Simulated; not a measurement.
What PBEsol and HSE06 cost for Ba7CaZr8O24

The system is a supercell of composition Ba7CaZr8O24 with a charge of −1 per cell. A relaxation of the atoms at the HSE06 level (40 atoms, 1×1×1 shifted k mesh) finished in 36 s, on one NVIDIA GB200 GPU and 8 threads of an Arm Neoverse V2. Every run below took under a minute.

Starting cell: 40 atoms, edges of 8.362 Å, angles of 90°, 14.62 Å³ per atom. Relaxation of the atoms, run with an electronic-structure code. Further output: populations and analysis of states. Settings: plane waves to 420 eV with PAW; a 1×1×1 shifted k mesh; spin-polarised; symmetry off. HSE06 took 36 s on one NVIDIA GB200 GPU and 8 threads of an Arm Neoverse V2. Result: gap 0.60 eV, net moment 1.00 μB.

At one k point in this cell, the results of HSE06 may be off.

Starting cell: 40 atoms, edges of 8.362 Å, angles of 90°, 14.62 Å³ per atom. Its atoms' positions may differ from those above. Relaxation of the atoms, run with an electronic-structure code. Further output: populations. Settings: plane waves to 420 eV with PAW; a 1×1×1 shifted k mesh; spin-polarised; symmetry off. PBEsol took 9.9 s on one NVIDIA GB200 GPU and 8 threads of an Arm Neoverse V2. Result: gap 0.13 eV, net moment 1.00 μB.

The HSE06 run was launched with:
    dft run in.yaml --threads 8 --pin off --max-ram 118750MiB --runs-dir r --events-out ev --progress --plain --backend cuda --devices 0, --max-vram 170GiB

Times are wall-clock times, each measured once on a host shared with other jobs, which makes it rough. Other jobs may have used the GPU too. The program was a development build of December 2026, and later builds may differ in speed. With spin, its times can include a search for a lower state. Gaps lie between the cell's highest filled and lowest empty level on the k mesh. The 1×1×1 mesh is coarse, and a denser one would cost more. The results hold for the settings shown, and need not be converged.
